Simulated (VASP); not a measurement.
# How long does r²SCAN take for HgHOF?

The system is a crystal of composition HgHOF. A run at the r²SCAN level (16 atoms, 5×4×4 k mesh) needed 29 min in VASP, with 1 MPI rank on an AMD EPYC 7R13 (Zen 3).

Cell: 16 atoms, space group P2_12_12_1, edges of 5.013, 6.218 and 7.022 Å, angles of 90°, 13.68 Å³ per atom. Single points with forces, stress and field gradients, run with VASP 6.6.1. Settings: a 5×4×4 k mesh; no spin polarisation. Each run used 1 MPI rank on an AMD EPYC 7R13 (Zen 3).

| Method | Basis | Gap (eV) | Pressure (GPa) | Largest force (eV/Å) | Wall time |
| --- | --- | --- | --- | --- | --- |
| PBE | PAW (F, H, Hg, O), 520 eV | 1.44 | −0.2 | 0.065 | 9.4 min |
| r²SCAN | PAW (F, H, Hg, O), 580 eV | 1.75 | −3.8 | 0.362 | 29 min |

No ratio is drawn from the two times, since the runs differ in settings. The time of r²SCAN includes a first step with PBE, which took 6.1 min. A busy host probably lengthened the runs of PBE and r²SCAN.

Each step of the r²SCAN run was launched with `mpirun -np 1 vasp_std > vasp.out`.

Times are wall-clock times, each measured once on a host shared with other jobs, which makes it rough. Gaps are read on the k mesh, which can miss the band edges. The results hold for the settings shown, and need not be converged.
